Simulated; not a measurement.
# What PBEsol and HSE06 cost for InGa7N8

The system is a crystal of composition InGa7N8. A run at the HSE06 level (16 atoms, 4×3×3 k mesh) finished in 93 s, on 4 threads of an AMD EPYC 9R14 (Zen 4).

Cell: 16 atoms, space group P3m1, edges of 5.250, 6.455 and 6.455 Å, angles of 120°, 90° and 90°, 11.84 Å³ per atom. Single points with bands on a path, computed with an electronic-structure code. Settings: no spin polarisation. Each one ran with 4 threads of an AMD EPYC 9R14 (Zen 4).
- PBEsol (plane waves to 420 eV with PAW; 4×3×3 mesh; also forces and stress): 5.2 s; gap 1.43 eV, pressure 0.0 GPa, largest force 0.004 eV/Å
- r²SCAN (plane waves to 500 eV with PAW; 6×6×6 mesh; also forces and stress): 22 s; gap 1.87 eV, pressure 0.2 GPa, largest force 0.048 eV/Å
- HSE06 (plane waves to 420 eV with PAW; 4×3×3 mesh): 93 s; gap 2.69 eV

No ratio to PBEsol is drawn for r²SCAN or HSE06, since the runs differ in settings. The gap is 1.26 eV wider with HSE06 than with PBEsol.

The HSE06 run was launched with `dft run input.yaml --threads 4 --pin off --max-ram 10240MiB --backend cpu --events-out ev --progress --plain --runs-dir out`.

Each time is the wall time of a single run on a shared host, where other jobs can slow it. The times of the program are those of a development build of December 2026. Gaps are read on the k mesh, which can miss the band edges. The results hold for the settings shown, and need not be converged.
